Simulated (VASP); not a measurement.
# Cd2P: results and run times by method

The system is a crystal of composition Cd2P. A relaxation of cell and atoms at the r²SCAN level (6 atoms, 4×4×4 k mesh) took 58 min in VASP, with 1 MPI rank on an AMD EPYC (Zen 5).

Starting cell: 6 atoms, space group P4/nmm, edges of 4.286, 4.286 and 6.540 Å, angles of 90°, 20.03 Å³ per atom. Relaxations of cell and atoms, run with VASP 6.6.1. Settings: a 4×4×4 k mesh; no spin polarisation.

| Method | Basis | Relaxed volume (Å³/atom) | Gap (eV) | Wall time | Hardware |
| --- | --- | --- | --- | --- | --- |
| PBE | PAW (Cd, P), 500 eV | 22.59 | none | 5.5 min | 1 MPI rank, Intel Xeon |
| r²SCAN | PAW (Cd, P), 550 eV | 22.07 | none | 58 min | 1 MPI rank, AMD EPYC (Zen 5) |

No ratio is drawn from the two times, since the runs differ in hardware and settings. The time of r²SCAN includes a first relaxation with PBE, which took 11 min.

Each step of the r²SCAN run was launched with `mpirun -np 1 vasp_std > vasp.out`.

Each time is the wall time of a single run on a host shared with other jobs, which makes it rough. Results belong to these settings; their convergence is not shown here.
